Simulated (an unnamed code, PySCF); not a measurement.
# CH2LiN: results and run times by method

CH2LiN (SMILES [Li][N]=C) has 5 atoms, and is taken here as neutral and with spin multiplicity 1. A run at the CCSD(T)/def2-TZVPP level (109 basis functions) finished in 3.7 s in the unnamed code, on 2 threads of an Arm Neoverse V1.

Neighbour distances: C–N 1.24 Å, Li–N 1.70 Å, C–H 1.11 Å. Single points, computed with the unnamed code. Settings: def2-TZVPP (109 functions). Hardware for each run: 2 threads of an Arm Neoverse V1.

| Method | Energy (hartree) | Correlation energy (hartree) | HOMO–LUMO gap (eV) | Wall time | Notes |
| --- | --- | --- | --- | --- | --- |
| PBE-D4 | −101.45311 | – | – | 0.80 s |  |
| r²SCAN-D4 | −101.52923 | – | – | 1.7 s |  |
| B3LYP-D4 | −101.60870 | – | – | 1.1 s |  |
| PBE0-D4 | −101.45781 | – | 3.25 | 0.95 s |  |
| ωB97M-V | −101.54619 | – | – | 3.4 s |  |
| CCSD(T) | −101.38108 | −0.44178 | – | 3.7 s | 2 frozen orbitals |

On like hardware and at like settings, ωB97M-V took about 2.0 times as long as r²SCAN-D4, and CCSD(T) about 2.2 times. No ratio to r²SCAN-D4 is drawn for PBE0-D4, because of a very short run.

Another geometry was used too. Neighbour distances: C–N 1.25 Å, Li–N 1.71 Å, C–H 1.12 Å. Single points, run with PySCF 2.14.0 (with in-house routines). Settings: ma-def2-TZVP (100 functions); density fitting. Each run used 1 thread of an Arm Neoverse V1.

| Method | Energy (hartree) | HOMO–LUMO gap (eV) | Dipole (D) |
| --- | --- | --- | --- |
| LDA | −100.64234 | 1.77 | 4.95 |
| M06-L | −101.58727 | 1.82 | 5.61 |
| HF | −100.93817 | 7.15 | 5.39 |
| PBE0-D3(BJ) | −101.45756 | 3.18 | 5.20 |

No ratio to LDA is drawn for M06-L or PBE0-D3(BJ), because of different settings or a very short run.

Neighbour distances at the start: C–N 1.24 Å, Li–N 1.68 Å, C–H 1.11 Å. Geometry optimisations, run with the unnamed code.

| Method | Basis | Energy (hartree) | Dipole (D) | Wall time | Hardware |
| --- | --- | --- | --- | --- | --- |
| r²SCAN | def2-SVP (47 functions) | −101.41314 | 4.96 | 10 s | 1 thread, Arm Neoverse V2 |
| B3LYP-D4 | def2-TZVP (88 functions) | −101.60752 | 4.94 | 6.6 s | 2 threads, Arm Neoverse V2 |

No ratio is drawn from the two times, since the runs differ in hardware and settings.

The CCSD(T)/def2-TZVPP run was launched with `dft run in.yaml --threads 2 --pin off --events-out ev --progress --plain --max-ram 4352MiB`.

Each time is the wall time of a single run on a shared host, where other jobs can slow it. The times of the unnamed code are those of a development build of December 2026. Unless noted, its times include a search for a lower state from other starts. The results hold for the settings shown, and need not be converged.
